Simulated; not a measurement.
# The cost of calculations on CH2F2Sn

CH2F2Sn (SMILES F[CH2][Sn][F]) has 6 atoms, and is taken here as neutral and with spin multiplicity 3, which need not be its ground state. A run at the PBE0/def2-TZVPD level (191 basis functions) took 22 s, on 1 thread of an Intel Xeon at 2.5 GHz (Skylake/Cascade Lake). Every run below took under a minute.

Neighbour distances: Sn–F 1.97 Å, Sn–C 2.25 Å, C–F 1.39 Å, C–H 1.11 Å. Single point, computed with an electronic-structure code. Settings: def2-TZVPD (191 functions); unrestricted; core potential. PBE0 took 22 s on 1 thread of an Intel Xeon at 2.5 GHz (Skylake/Cascade Lake). Result: energy −453.11313 hartree.

Another geometry was used too. Neighbour distances: Sn–F 2.05 Å, Sn–C 2.31 Å, C–F 1.40 Å, C–H 1.10 Å. Single point, computed with an electronic-structure code. Settings: def2-SVP (78 functions); unrestricted; no search from other starts; core potential. r²SCAN-D4 took 7.2 s on 1 thread of an Intel Xeon at 2.5 GHz (Skylake/Cascade Lake). Result: energy −453.00493 hartree.

The PBE0/def2-TZVPD run was launched with `dft run input.yaml --threads 1 --pin off --max-ram 2610MiB --events-out events.jsonl --progress --plain --runs-dir runs`.

Times are wall-clock times, each measured once on a host shared with other jobs, which makes it rough. The times of the program are those of a development build of December 2026. Unless noted, its times include a search for a lower state from other starts. Results belong to these settings; their convergence is not shown here.
